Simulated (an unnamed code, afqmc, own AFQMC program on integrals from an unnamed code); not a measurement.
# How long does AFQMC/CISD take for ScNH2F2?

ScNH2F2 has 6 atoms, and is taken here with a charge of +1 and with spin multiplicity 2. A run at the AFQMC/CISD/def2-TZVP level (150 basis functions) took 5.4 min in afqmc, on one NVIDIA H100 GPU and 2 threads of an AMD EPYC 7R13 (Zen 3), building on an earlier run.

Neighbour distances: Sc–F 1.83 Å, Sc–N 1.96 Å, N–H 1.02 Å. The geometry need not be a minimum. Single points, computed with the unnamed code. Settings: unrestricted.

| Method | Basis | Energy (hartree) | Correlation energy (hartree) | Hardware | Notes |
| --- | --- | --- | --- | --- | --- |
| PBE | def2-TZVP (150 functions) | −1015.83960 | – | 1 thread, AMD EPYC 7R13 (Zen 3) |  |
| r²SCAN | def2-TZVP (150 functions) | −1016.17360 | – | 1 thread, AMD EPYC 7R13 (Zen 3) |  |
| B3LYP | def2-TZVP (150 functions) | −1016.33005 | – | 1 thread, AMD EPYC 7R13 (Zen 3) |  |
| PBE0 | def2-TZVP (150 functions) | −1015.86599 | – | 1 thread, AMD EPYC 7R13 (Zen 3) |  |
| ωB97M-V | def2-TZVP (150 functions) | −1016.19243 | – | 1 thread, AMD EPYC 7R13 (Zen 3) |  |
| B2PLYP | def2-TZVP (150 functions) | −1015.93656 | – | 1 thread, AMD EPYC 7R13 (Zen 3) | 12 frozen orbitals |
| CCSD(T) | def2-TZVPP (185 functions) | −1015.06663 | −0.78745 | 1 × NVIDIA H100 + 1 thread, AMD EPYC 7R13 (Zen 3) | 12 frozen orbitals |
| CCSD(T) | def2-QZVPP (324 functions) | −1015.15459 | −0.84902 | 1 × NVIDIA H100 + 1 thread, AMD EPYC 7R13 (Zen 3) | 12 frozen orbitals |

No ratio to PBE/def2-TZVP is drawn for the higher levels, because of different hardware or settings or searches for a lower state.

The geometry is the same as above. Single point, run with afqmc (an in-house AFQMC program). Settings: def2-TZVP (150 functions); unrestricted; 23 correlated electrons; integrals made beforehand. AFQMC/CISD (phaseless, with the CISD trial state; statistical error 0.80 millihartree; time includes a release of the constraint) took 5.4 min on one NVIDIA H100 GPU and 2 threads of an AMD EPYC 7R13 (Zen 3). Result: energy −1015.05248 hartree.

The AFQMC/CISD/def2-TZVP run was launched with `afqmc ham --method phaseless --trial cisd --walkers 400 --populations 10 --least-time 60 --time-step 0.005 --steps-per-block 50 --equilibration-blocks 40 --max-blocks 4000 --target-error 0.00029 --factor-cut 1e-05 --start spin_pure --seed 2517 --release-times 0.24,0.48,0.8,1.2 --release-step 0.04 --release-every 5 --taylor-order 6`.

Times are wall-clock times, each measured once on a host shared with other jobs, which makes it rough. Other jobs may have used the GPU too. The unnamed code was a development build of December 2026. The results hold for the settings shown, and need not be converged.
